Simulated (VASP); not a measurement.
WO3 at 2 levels of theory: results, times and hardware

The system is a periodic cell of composition WO3. A run at the r²SCAN level (32 atoms, 3×3×3 k mesh) needed 5.9 min in VASP, on one NVIDIA H100 GPU and 4 MPI ranks on an AMD EPYC 7R13 (Zen 3).

Cell: 32 atoms, space group Pbcn, edges of 7.366, 7.747 and 7.576 Å, angles of 90°, 13.51 Å³ per atom. Single points with forces, stress and field gradients, computed with VASP 6.6.1. Settings: a 3×3×3 k mesh; no spin polarisation.

Method  Basis                  Gap (eV)  Pressure (GPa)  Largest force (eV/Å)  Wall time  Hardware
PBE     PAW (O, W_sv), 520 eV  1.56      5.5             0.376                 10 min     1 MPI rank, AMD EPYC 9R45 (Zen 5)
r²SCAN  PAW (O, W_sv), 580 eV  1.88      0.1             0.023                 5.9 min    1 × NVIDIA H100 + 4 MPI ranks, AMD EPYC 7R13 (Zen 3)

No cost ratio is given, since the runs differ in hardware and settings. The time of r²SCAN includes a first step with PBE, which took 3.0 min. A busy host probably lengthened the run of r²SCAN.

Each step of the r²SCAN run was launched with:
    mpirun -np 4 vasp_std > vasp.out

Times are wall-clock times, each measured once on a shared host, where other jobs can slow it. Other jobs may have used the GPU too. Gaps are read on the k mesh, which can miss the band edges. Results belong to these settings; their convergence is not shown here.
